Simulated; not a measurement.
# Timings for GeSbNH5Cl: LDA, CCSD(T) and more

GeSbNH5Cl (SMILES [NH2][GeH]([Cl])[SbH2]) has 9 atoms, and is taken here as neutral and with spin multiplicity 1. A run at the CCSD(T)/def2-TZVPP level (241 basis functions) needed 3.9 min, on 4 threads of an Arm Neoverse V2. Every run below took under five minutes.

Neighbour distances include: Ge–Sb 2.63 Å, Ge–Cl 2.17 Å, Ge–N 1.83 Å, Sb–H 1.71 Å. Single points, run with an electronic-structure code. Settings: core potential. Hardware for each run: 4 threads of an Arm Neoverse V2.

| Method | Basis | Energy (hartree) | Correlation energy (hartree) | HOMO–LUMO gap (eV) | Dipole (D) | Wall time | Notes |
| --- | --- | --- | --- | --- | --- | --- | --- |
| LDA | def2-TZVPP (241 functions) | −2829.82822 | – | 4.13 | – | 1.3 s |  |
| revPBE-D4 | def2-TZVPP (241 functions) | −2835.12410 | – | 4.22 | – | 2.1 s |  |
| B97M-V | def2-TZVPP (241 functions) | −2834.80196 | – | 4.68 | – | 9.0 s |  |
| r²SCAN-D4 | def2-TZVPP (241 functions) | −2835.34591 | – | 4.67 | 3.00 | 5.5 s | also forces |
| HSE06-D4 | def2-TZVPP (241 functions) | −2834.84262 | – | 5.34 | – | 3.9 s |  |
| PBE0-D4 | def2-TZVPP (241 functions) | −2834.85499 | – | 6.09 | – | 3.4 s |  |
| r²SCANh-D4 | def2-TZVPP (241 functions) | −2835.32112 | – | 5.36 | – | 6.0 s |  |
| PBE-QIDH | def2-TZVPP (241 functions) | −2834.23062 | – | – | – | 6.5 s | 19 frozen orbitals |
| MP2 | def2-QZVPP (448 functions) | −2833.20345 | −1.55496 | – | – | 20 s | 19 frozen orbitals |
| RPA@PBE | def2-TZVPP (241 functions) | −2833.08014 | −1.56123 | – | – | 6.0 s | 19 frozen orbitals |
| CCSD(T) | def2-TZVPP (241 functions) | −2832.66914 | −1.07999 | – | – | 3.9 min | 19 frozen orbitals |

At the same numerical settings on the same kind of machine, PBE-QIDH/def2-TZVPP took about 5.0 times as long as LDA/def2-TZVPP, RPA@PBE/def2-TZVPP about 4.6 times and CCSD(T)/def2-TZVPP about 180 times. No ratio to LDA/def2-TZVPP is drawn for r²SCAN-D4/def2-TZVPP or MP2/def2-QZVPP, since the runs differ in settings.

The CCSD(T)/def2-TZVPP run was launched with `dft run in.yaml --threads 4 --pin off --events-out ev --progress --plain --max-ram 10444MiB`.

Times are wall-clock times, each measured once on a host shared with other jobs, which makes it rough. The program was a development build of December 2026, and later builds may differ in speed. Unless noted, its times include a search for a lower state from other starts. Results belong to these settings; their convergence is not shown here.
